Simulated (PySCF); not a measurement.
Timings for CP: HF, CCSD(T) and more

CP (SMILES [C-]#P) has 2 atoms, and is taken here with a charge of −1 and with spin multiplicity 1. A run at the CCSD(T)/aug-cc-pVTZ level (96 basis functions) finished in 11 s in PySCF, on 1 thread of an Arm Neoverse V2.

Neighbour distances: C–P 1.60 Å. Single points, computed with PySCF 2.14.0 (with in-house routines). Each run used 1 thread of an Arm Neoverse V2.

Method        Basis                        Energy (hartree)  Correlation energy (hartree)  HOMO–LUMO gap (eV)  Wall time  Notes
HF            aug-cc-pVTZ (96 functions)   −378.55352        –                             8.09                0.21 s     density fitting
ωB97X-D3(BJ)  ma-def2-TZVP (76 functions)  −379.44330        –                             8.04                0.54 s     density fitting
MP2           aug-cc-pVTZ (96 functions)   −378.86268        −0.30912                      –                   1.1 s      6 frozen orbitals
CCSD(T)       aug-cc-pVTZ (96 functions)   −378.89405        −0.34048                      –                   11 s       6 frozen orbitals

No ratio to HF/aug-cc-pVTZ is drawn for ωB97X-D3(BJ)/ma-def2-TZVP, MP2/aug-cc-pVTZ or CCSD(T)/aug-cc-pVTZ, since the runs differ in settings. MP2/aug-cc-pVTZ gives 91 % of the correlation energy of CCSD(T)/aug-cc-pVTZ.

Each time is the wall time of a single run on a shared host, where other jobs can slow it. Results belong to these settings; their convergence is not shown here.
